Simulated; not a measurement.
# Nb3N5: results and run times by method

The system is a crystal of composition Nb3N5. A relaxation of cell and atoms at the r²SCAN level (16 atoms, 8×8×4 k mesh) needed 11 min, on 4 threads of an Intel Xeon at 2.5 GHz (Skylake/Cascade Lake).

Starting cell: 16 atoms, space group Cmcm, edges of 5.553, 5.553 and 10.394 Å, angles of 90°, 90° and 138.9°, 13.17 Å³ per atom. Relaxations of cell and atoms, run with an electronic-structure code. Settings: no spin polarisation.

| Method | Basis | k mesh | Relaxed volume (Å³/atom) | Gap (eV) | Wall time | Hardware | Notes |
| --- | --- | --- | --- | --- | --- | --- | --- |
| PBE | PAW, 420 eV | 8×8×4 | 12.99 | 0.83 | 10 min | 1 thread, Intel Xeon Platinum 8375C (Ice Lake) | also fields on a grid |
| PBEsol | PAW, 420 eV | 6×6×2 | 12.66 | 0.73 | 19 s | 4 threads, AMD EPYC 9R45 (Zen 5) |  |
| r²SCAN | PAW, 500 eV | 8×8×4 | 12.84 | 1.15 | 11 min | 4 threads, Intel Xeon at 2.5 GHz (Skylake/Cascade Lake) |  |

No ratio to PBE is drawn for r²SCAN, since the runs differ in hardware and settings.

The r²SCAN run was launched with `dft run input.yaml --threads 4 --pin off --max-ram 10240MiB --backend cpu --events-out ev --progress --plain --runs-dir out`.

Times are wall-clock times, each measured once on a shared host, where other jobs can slow it. The program was a development build of December 2026, and later builds may differ in speed. Gaps are read on the k mesh, which can miss the band edges. Results belong to these settings; their convergence is not shown here.
